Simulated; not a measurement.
# What PBE and CCSD(T) cost for Ca3Te2

Ca3Te2 has 5 atoms, and is taken here as neutral and with spin multiplicity 3, which need not be its ground state. A run at the CCSD(T)/def2-SVP level (124 basis functions) needed 10 s, on one NVIDIA H100 GPU and 2 threads of an AMD EPYC 7R13 (Zen 3), building on an earlier run. Every run below took under a minute.

Neighbour distances: Ca–Te 3.02 to 3.03 Å, Ca–Ca 3.45 to 3.90 Å. Single points, computed with an electronic-structure code. Settings: unrestricted; no search from other starts; core potential; started from an earlier run.

| Method | Basis | Energy (hartree) | Correlation energy (hartree) | Wall time | Hardware | Notes |
| --- | --- | --- | --- | --- | --- | --- |
| PBE-D4 | def2-TZVP (208 functions) | −2568.35048 | – | 11 s | 2 threads, AMD EPYC 7R13 (Zen 3) |  |
| r²SCAN-D4 | def2-TZVP (208 functions) | −2569.12770 | – | 28 s | 2 threads, AMD EPYC 7R13 (Zen 3) |  |
| CAM-B3LYP-D4 | def2-TZVP (208 functions) | −2569.08436 | – | 25 s | 2 threads, AMD EPYC 7R13 (Zen 3) |  |
| PBE0-D4 | def2-TZVP (208 functions) | −2568.52167 | – | 21 s | 2 threads, AMD EPYC 7R13 (Zen 3) |  |
| PBE-QIDH | def2-TZVP (208 functions) | −2567.88128 | – | 35 s | 2 threads, AMD EPYC 7R13 (Zen 3) | 23 frozen orbitals |
| MP2 | def2-TZVP (208 functions) | −2566.02847 | −1.52133 | 23 s | 2 threads, AMD EPYC 7R13 (Zen 3) | 23 frozen orbitals |
| CCSD(T) | def2-SVP (124 functions) | −2564.88666 | −0.65307 | 10 s | 1 × NVIDIA H100 + 2 threads, AMD EPYC 7R13 (Zen 3) | 23 frozen orbitals |

No ratio to PBE-D4/def2-TZVP is drawn for the higher levels, because of different hardware or settings or a start from an earlier run.

The CCSD(T)/def2-SVP run was launched with `dft run in.yaml --threads 2 --pin off --events-out ev --progress --plain --max-ram 32768MiB --backend cuda --devices 0, --max-vram 18GiB`.

Each time is the wall time of a single run on a host shared with other jobs, which makes it rough. Other jobs may have used the GPU too. The times of the program are those of a development build of December 2026. Results belong to these settings; their convergence is not shown here.
